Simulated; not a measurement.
# What PBE and PBE0 cost for GeHOCl3

GeHOCl3 has 6 atoms, and is taken here as neutral and with spin multiplicity 3, which need not be its ground state. A run at the PBE0-D4/def2-TZVP level (196 basis functions) took 79 s, on 4 threads of an Intel Xeon at 2.5 GHz. Every run below took under five minutes.

Neighbour distances: Ge–Cl 2.12 to 2.13 Å, Ge–O 1.75 Å, O–H 0.97 Å. Single points, computed with an electronic-structure code. Settings: def2-TZVP (196 functions); unrestricted; no search from other starts. Each run used 4 threads of an Intel Xeon at 2.5 GHz.

| Method | Energy (hartree) | Wall time | Notes |
| --- | --- | --- | --- |
| PBE-D4 | −3532.52993 | 31 s | started from an earlier run |
| r²SCAN-D4 | −3533.33282 | 73 s | started from an earlier run |
| PBE0-D4 | −3532.66387 | 79 s |  |

No ratio to PBE-D4 is drawn for r²SCAN-D4 or PBE0-D4, because of different settings or a start from an earlier run.

The PBE0-D4 run was launched with `dft run in.yaml --threads 4 --pin off --events-out ev --progress --plain --max-ram 3916MiB`.

Each time is the wall time of a single run on a host shared with other jobs, which makes it rough. The times of the program are those of a development build of December 2026. The results hold for the settings shown, and need not be converged.
